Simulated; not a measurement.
# C4H2F3NO: results and run times by method

C4H2F3NO (SMILES N#CC1OC1C(F)(F)F) has 11 atoms, and is taken here as neutral and with spin multiplicity 1. A run at the CCSD(T)/def2-SVP level (136 basis functions) finished in 57 s, on 2 threads of an Arm Neoverse V2.

Neighbour distances include: C–F 1.34 Å, C–O 1.41 to 1.43 Å, C–N 1.16 Å, C–C 1.45 to 1.51 Å. Single points, run with an electronic-structure code. Each run used 2 threads of an Arm Neoverse V2.

| Method | Basis | Energy (hartree) | Correlation energy (hartree) | Wall time | Notes |
| --- | --- | --- | --- | --- | --- |
| MP2 | def2-TZVPP (307 functions) | −582.23398 | −1.78154 | 13 s | 9 frozen orbitals |
| CCSD(T) | def2-SVP (136 functions) | −581.21635 | −1.46868 | 57 s | 9 frozen orbitals |

No cost ratio is given, since the runs differ in settings.

Another geometry was used too. Neighbour distances include: C–F 1.33 to 1.34 Å, C–O 1.38 to 1.40 Å, C–N 1.14 Å, C–C 1.44 to 1.52 Å. Single point, run with an electronic-structure code. Settings: def2-SVP (136 functions); no search from other starts. r²SCAN-D4 took 2.6 s on 2 threads of an Arm Neoverse V2. Result: energy −582.35016 hartree, HOMO–LUMO gap 6.75 eV.

The CCSD(T)/def2-SVP run was launched with `dft run input.yaml --threads 2 --pin off --max-ram 5220MiB --events-out events.jsonl --progress --plain --runs-dir runs`.

Each time is the wall time of a single run on a host shared with other jobs, which makes it rough. The program was a development build of December 2026, and later builds may differ in speed. Unless noted, its times include a search for a lower state from other starts. The results hold for the settings shown, and need not be converged.
